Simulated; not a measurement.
# The cost of calculations on Ge2SiH6

Ge2SiH6 (SMILES [SiH3][GeH2][GeH]) has 9 atoms, and is taken here as neutral and with spin multiplicity 3, which need not be its ground state. A run at the r²SCAN-D4/def2-SVP level (112 basis functions) needed 2.2 s, on 2 threads of an Intel Xeon 6975P-C (Granite Rapids). Every run below took under ten seconds.

Neighbour distances: Ge–Ge 2.43 Å, Ge–Si 2.38 Å, Ge–H 1.56 to 1.61 Å, Si–H 1.46 Å. Single points, computed with an electronic-structure code. Settings: unrestricted. Each one ran with 2 threads of an Intel Xeon 6975P-C (Granite Rapids).

| Method | Basis | Energy (hartree) | Wall time | Notes |
| --- | --- | --- | --- | --- |
| r²SCAN-D4 | def2-SVP (112 functions) | −4446.37658 | 2.2 s | no search from other starts |
| HF | STO-3G (51 functions) | −4392.55558 | 0.44 s |  |

No cost ratio is given, since the runs differ in settings.

The r²SCAN-D4/def2-SVP run was launched with `dft run input.yaml --threads 2 --pin off --max-ram 4350MiB --events-out events.jsonl --progress --plain --runs-dir runs`.

Times are wall-clock times, each measured once on a host shared with other jobs, which makes it rough. The program was a development build of December 2026, and later builds may differ in speed. Unless noted, its times include a search for a lower state from other starts. Results belong to these settings; their convergence is not shown here.
